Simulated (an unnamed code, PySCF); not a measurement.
# Timings for C7H14: CCSD(T) and more

C7H14 (SMILES CC1CCCC1C) has 21 atoms, and is taken here as neutral and with spin multiplicity 1. A run at the CCSD(T)/def2-TZVPP level (413 basis functions) finished in 35 s in the unnamed code, on one NVIDIA H100 GPU and 2 threads of an AMD EPYC 7R13 (Zen 3).

Neighbour distances: C–C 1.51 to 1.54 Å, C–H 1.09 to 1.10 Å. Single points, computed with the unnamed code. Hardware for each run: one NVIDIA H100 GPU and 2 threads of an AMD EPYC 7R13 (Zen 3).

| Method | Basis | Energy (hartree) | Correlation energy (hartree) | HOMO–LUMO gap (eV) | Wall time | Notes |
| --- | --- | --- | --- | --- | --- | --- |
| BLYP-D4 | def2-TZVPP (413 functions) | −275.14525 | – | 7.46 | 5.5 s |  |
| revPBE-D4 | def2-TZVPP (413 functions) | −275.24995 | – | 7.60 | 3.7 s |  |
| B97M-V | def2-TZVPP (413 functions) | −275.29822 | – | 8.07 | 7.0 s |  |
| r²SCAN-D4 | def2-TZVPP (413 functions) | −275.11393 | – | 8.49 | 6.5 s | also forces |
| HSE06-D4 | def2-TZVPP (413 functions) | −274.94089 | – | 8.89 | 4.1 s |  |
| PBE0-D4 | def2-TZVPP (413 functions) | −274.95985 | – | 9.66 | 6.5 s |  |
| ωB97X-V | def2-TZVPP (413 functions) | −275.21616 | – | 13.89 | 4.1 s |  |
| B2PLYP | def2-TZVPP (413 functions) | −275.01432 | – | – | 5.5 s | 7 frozen orbitals |
| MP2 | def2-QZVPP (819 functions) | −274.63968 | −1.29388 | – | 14 s | 7 frozen orbitals |
| RPA@PBE | def2-TZVPP (413 functions) | −275.30936 | −2.03945 | – | 9.0 s | 7 frozen orbitals |
| CCSD(T) | def2-TZVPP (413 functions) | −274.67499 | −1.34173 | – | 35 s | 7 frozen orbitals |

No ratio to BLYP-D4/def2-TZVPP is drawn for the higher levels, because of different settings or a GPU on a shared host.

Neighbour distances: C–C 1.51 to 1.54 Å, C–H 1.09 to 1.10 Å. Single points, computed with PySCF 2.14.0. Settings: def2-SVP (168 functions). Hardware for each run: 1 thread of an Intel Xeon at 2.7 GHz.

| Method | Energy (hartree) | HOMO–LUMO gap (eV) | Dipole (D) |
| --- | --- | --- | --- |
| PBE | −274.58797 | 7.99 | 0.03 |
| r²SCAN | −274.80626 | 8.90 | 0.04 |
| B3LYP | −274.98790 | 9.67 | 0.02 |

The CCSD(T)/def2-TZVPP run was launched with `dft run in.yaml --threads 2 --pin off --events-out ev --progress --plain --max-ram 32768MiB --backend cuda --devices 0, --max-vram 18GiB`.

Each time is the wall time of a single run on a shared host, where other jobs can slow it. Other jobs may have used the GPU too. The unnamed code was a development build of December 2026, and later builds may differ in speed. Unless noted, its times include a search for a lower state from other starts. The results hold for the settings shown, and need not be converged.
